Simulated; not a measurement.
Timings for GeF2: PBE, r²SCAN and more

The system is a crystal of composition GeF2. A run at the r²SCAN level (12 atoms, 4×4×6 k mesh) finished in 5.1 min, on 1 thread of an Intel Xeon Platinum 8259CL (Cascade Lake). Every run below took under ten minutes.

Cell: 12 atoms, space group Pnma, edges of 8.837, 5.446 and 4.794 Å, angles of 90°, 19.23 Å³ per atom. Single points, computed with an electronic-structure code. Settings: a 4×4×6 k mesh; no spin polarisation. Each one ran with 1 thread of an Intel Xeon Platinum 8259CL (Cascade Lake).

Method  Basis        Gap (eV)  Pressure (GPa)  Largest force (eV/Å)  Wall time  Notes
LDA     PAW, 420 eV  4.09      −4.7            0.747                 3.1 min    also forces, stress, bands on a path, DOS, populations and fields on a grid
PBE     PAW, 420 eV  4.23      –               –                     49 s       started from an earlier run; also analysis of states
r²SCAN  PAW, 500 eV  4.62      −3.4            0.616                 5.1 min    also forces, stress, bands on a path, DOS, populations and fields on a grid

No ratio to PBE is drawn for r²SCAN, since the runs differ in settings. The forces show that the atoms are well away from equilibrium.

Starting cell: 12 atoms, space group Pnma, edges of 8.376, 5.281 and 4.417 Å, angles of 90°, 16.28 Å³ per atom. Relaxation of cell and atoms, run with an electronic-structure code. Settings: plane waves to 500 eV with PAW; a 4×4×6 k mesh; no spin polarisation. r²SCAN+rVV10 took 1.9 min on 4 threads of an Arm Neoverse V1. Result: relaxed volume 15.44 Å³/atom, gap 4.51 eV.

The r²SCAN run was launched with:
    dft run input.yaml --threads 1 --pin off --max-ram 2560MiB --backend cpu --events-out ev --progress --plain --runs-dir out

Each time is the wall time of a single run on a shared host, where other jobs can slow it. The program was a development build of December 2026, and later builds may differ in speed. Gaps are read on the k mesh, which can miss the band edges. Results belong to these settings; their convergence is not shown here.
